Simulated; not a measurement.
# HfHOBr3 at 2 levels of theory: results, times and hardware

HfHOBr3 has 6 atoms, and is taken here with a charge of −1 and with spin multiplicity 2. A run at the PBE-QIDH/def2-mTZVP level (171 basis functions) took 32 s, on 4 threads of an AMD EPYC 9R45 (Zen 5).

Neighbour distances: Hf–Br 2.49 Å, Hf–O 1.88 Å, O–H 0.95 Å. Single points with forces, computed with an electronic-structure code. Settings: unrestricted; core potential. Each run used 4 threads of an AMD EPYC 9R45 (Zen 5).
- ωB97X-V (def2-TZVP, 221 functions): 2.6 min; energy −7845.91076 hartree
- PBE-QIDH (def2-mTZVP, 171 functions; 28 frozen orbitals): 32 s; energy −7844.53275 hartree

No ratio is drawn from the two times, since the runs differ in settings.

The PBE-QIDH/def2-mTZVP run was launched with `dft run in.yaml --threads 4 --pin off --events-out ev --progress --plain --max-ram 11315MiB`.

Each time is the wall time of a single run on a shared host, where other jobs can slow it. The program was a development build of December 2026, and later builds may differ in speed. Unless noted, its times include a search for a lower state from other starts. The results hold for the settings shown, and need not be converged.
